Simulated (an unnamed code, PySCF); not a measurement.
# Timings for C3H4N2: OPBE and more

C3H4N2 (SMILES [CH]1[CH-]NC=N1) has 9 atoms, and is taken here with a charge of −1 and with spin multiplicity 2.

Neighbour distances: C–N 1.32 to 1.37 Å, C–C 1.38 Å, N–H 1.03 Å, C–H 1.09 Å. Single points, computed with PySCF 2.14.0 (with in-house routines). Settings: unrestricted; density fitting.

| Method | Basis | Energy (hartree) | Wall time | Hardware |
| --- | --- | --- | --- | --- |
| OPBE | 6-311++G(2d,2p) (175 functions) | −226.18507 | 13 s | 1 thread, Intel Xeon 6975P-C (Granite Rapids) |
| PBE0-D3(BJ) | jun-cc-pV(T+d)Z (251 functions) | −226.02308 | 19 s | 1 thread, Intel Xeon at 2.8 GHz |
| ωB97X-D3(BJ) | ma-def2-TZVP (199 functions) | −226.36491 | 15 s | 1 thread, Intel Xeon 6975P-C (Granite Rapids) |

No ratio to OPBE/6-311++G(2d,2p) is drawn for PBE0-D3(BJ)/jun-cc-pV(T+d)Z or ωB97X-D3(BJ)/ma-def2-TZVP, since the runs differ in hardware or settings. The highest filled level lies above zero in at least one run, where the extra charge is then held only by the finite basis.

Another geometry was used too. Neighbour distances: C–N 1.31 to 1.37 Å, C–C 1.37 Å, N–H 1.00 Å, C–H 1.08 Å. Single point with forces, computed with the unnamed code. Settings: def2-SVPD (132 functions); unrestricted; B2PLYP (5 frozen orbitals). Result: energy −225.77420 hartree.

The B2PLYP/def2-SVPD run was launched with `dft run in.yaml --threads 4 --pin off --events-out ev --progress --plain --max-ram 10444MiB`.

Times are wall-clock times, each measured once on a shared host, where other jobs can slow it. The unnamed code was a development build of December 2026. The results hold for the settings shown, and need not be converged.
